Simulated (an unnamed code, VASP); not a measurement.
# WMoIrPdNi: results and run times by method

The system is a crystal of composition WMoIrPdNi. A run at the B3LYP level (10 atoms, 5×5×1 k mesh) finished in 8.5 min in the unnamed code, on 8 threads of an Arm Neoverse V1.

Cell: 10 atoms, space group P3m1, edges of 2.770, 2.770 and 21.881 Å, angles of 90°, 90° and 120°, 14.54 Å³ per atom. Single points with forces and stress, run with the unnamed code. Settings: spin-polarised.

| Method | Basis | k mesh | Gap (eV) | Pressure (GPa) | Largest force (eV/Å) | Net moment (μB) | Wall time | Hardware | Notes |
| --- | --- | --- | --- | --- | --- | --- | --- | --- | --- |
| PBE | PAW, 420 eV | 11×11×2 | none | −0.1 | 0.149 | 0.00 | 1.9 min | 8 threads, Arm Neoverse V1 |  |
| r²SCAN | PAW, 500 eV | 11×11×2 | none | −5.1 | 0.319 | 1.19 | 88 s | 8 threads, AMD EPYC 7B13 (Zen 3) | also bands on a path and fields on a grid |
| B3LYP | PAW, 420 eV | 5×5×1 | none | 3.5 | 0.601 | 1.04 | 8.5 min | 8 threads, Arm Neoverse V1 | also fields on a grid |
| HSE06 | PAW, 420 eV | 5×5×1 | none | −6.5 | 0.813 | 0.65 | 3.6 min | 8 threads, Arm Neoverse V2 |  |
| PBE0 | PAW, 420 eV | 5×5×1 | none | −6.6 | 0.498 | 0.96 | 9.7 min | 8 threads, Arm Neoverse V1 |  |

No ratio to PBE is drawn for the higher levels, since the runs differ in hardware or settings.

Starting cell: 5 atoms, space group P3m1, edges of 2.766, 2.766 and 11.023 Å, angles of 90°, 90° and 120°, 14.61 Å³ per atom. Relaxations of cell and atoms, run with VASP 6.6.1. Further output: populations. Settings: plane waves to 600 eV with PAW (Ir, Mo_sv, Ni, Pd, W_sv); spin-polarised.

| Method | k mesh | Relaxed volume (Å³/atom) | Gap (eV) |
| --- | --- | --- | --- |
| PBE | 11×11×3 | 14.64 | none |
| r²SCAN-D4 | 8×8×2 | 14.28 | none |

The B3LYP run was launched with `dft run input.yaml --threads 8 --pin off --max-ram 20480MiB --backend cpu --events-out ev --progress --plain --runs-dir out`.

Times are wall-clock times, each measured once on a shared host, where other jobs can slow it. The unnamed code was a development build of December 2026, and later builds may differ in speed. With spin, its times can include a search for a lower state. The 5×5×1 mesh is coarse, and a denser one would cost more. Some runs may not have reached the lowest state. The results hold for the settings shown, and need not be converged.
